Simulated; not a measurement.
# MgNSeS at 2 levels of theory: results, times and hardware

MgNSeS has 4 atoms, and is taken here with a charge of +1 and with spin multiplicity 3, which need not be its ground state. A run at the PBE0/def2-TZVPD level (175 basis functions) needed 2.4 min, on 1 thread of an AMD EPYC (Zen 3). Every run below took under five minutes.

Neighbour distances include: Se–S 2.23 Å, Mg–Se 2.53 Å, Mg–S 2.70 Å, N–S 1.52 Å. Single point, run with an electronic-structure code. Settings: def2-TZVPD (175 functions); unrestricted. PBE0 took 2.4 min on 1 thread of an AMD EPYC (Zen 3). Result: energy −3053.71546 hartree.

Another geometry was used too. Neighbour distances include: Se–S 2.24 Å, Mg–Se 2.45 Å, Mg–S 2.75 Å, N–S 1.47 Å. Single point, computed with an electronic-structure code. Settings: def2-SVP (82 functions); unrestricted; no search from other starts. r²SCAN-D4 took 14 s on 1 thread of an AMD EPYC (Zen 3). Result: energy −3053.63728 hartree.

The PBE0/def2-TZVPD run was launched with `dft run input.yaml --threads 1 --pin off --max-ram 2610MiB --events-out events.jsonl --progress --plain --runs-dir runs`.

Times are wall-clock times, each measured once on a shared host, where other jobs can slow it. The program was a development build of December 2026, and later builds may differ in speed. Unless noted, its times include a search for a lower state from other starts. The results hold for the settings shown, and need not be converged.
